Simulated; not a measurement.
# C2H9NSi2: results and run times by method

C2H9NSi2 (SMILES C=C([SiH3])N[SiH3]) has 14 atoms, and is taken here as neutral and with spin multiplicity 1. A run at the CCSD(T)/def2-TZVPP level (303 basis functions) took 14 min, on 4 threads of an Arm Neoverse V1.

Neighbour distances include: Si–N 1.73 Å, Si–C 1.88 Å, C–N 1.39 Å, C–C 1.34 Å. Single points, computed with an electronic-structure code. Each run used 4 threads of an Arm Neoverse V1.

| Method | Basis | Energy (hartree) | Correlation energy (hartree) | HOMO–LUMO gap (eV) | Dipole (D) | Wall time | Notes |
| --- | --- | --- | --- | --- | --- | --- | --- |
| LDA | def2-TZVPP (303 functions) | −711.86804 | – | 4.22 | – | 1.9 s |  |
| BLYP-D4 | def2-TZVPP (303 functions) | −715.37352 | – | 4.28 | – | 3.0 s |  |
| B97M-V | def2-TZVPP (303 functions) | −715.26503 | – | 4.72 | – | 13 s |  |
| r²SCAN-D4 | def2-TZVPP (303 functions) | −715.28696 | – | 4.69 | 1.08 | 7.5 s | also forces |
| HSE06-D4 | def2-TZVPP (303 functions) | −714.99590 | – | 5.52 | – | 5.5 s |  |
| PBE0-D4 | def2-TZVPP (303 functions) | −715.01801 | – | 6.29 | – | 4.7 s |  |
| ωB97X-V | def2-TZVPP (303 functions) | −715.28943 | – | 10.62 | – | 12 s |  |
| B2PLYP | def2-TZVPP (303 functions) | −715.05724 | – | – | – | 8.5 s | 13 frozen orbitals |
| MP2 | def2-QZVPP (581 functions) | −714.22517 | −0.84525 | – | – | 37 s | 13 frozen orbitals |
| RPA@PBE | def2-TZVPP (303 functions) | −714.67663 | −1.38853 | – | – | 7.5 s | 13 frozen orbitals |
| CCSD(T) | def2-TZVPP (303 functions) | −714.24242 | −0.88711 | – | – | 14 min | 13 frozen orbitals |

On like hardware and at like settings, B2PLYP/def2-TZVPP took about 4.5 times as long as LDA/def2-TZVPP, RPA@PBE/def2-TZVPP about 3.9 times and CCSD(T)/def2-TZVPP about 450 times. No ratio to LDA/def2-TZVPP is drawn for r²SCAN-D4/def2-TZVPP or MP2/def2-QZVPP, since the runs differ in settings.

The CCSD(T)/def2-TZVPP run was launched with `dft run in.yaml --threads 4 --pin off --events-out ev --progress --plain --max-ram 10444MiB`.

Each time is the wall time of a single run on a shared host, where other jobs can slow it. The times of the program are those of a development build of December 2026. Unless noted, its times include a search for a lower state from other starts. Results belong to these settings; their convergence is not shown here.
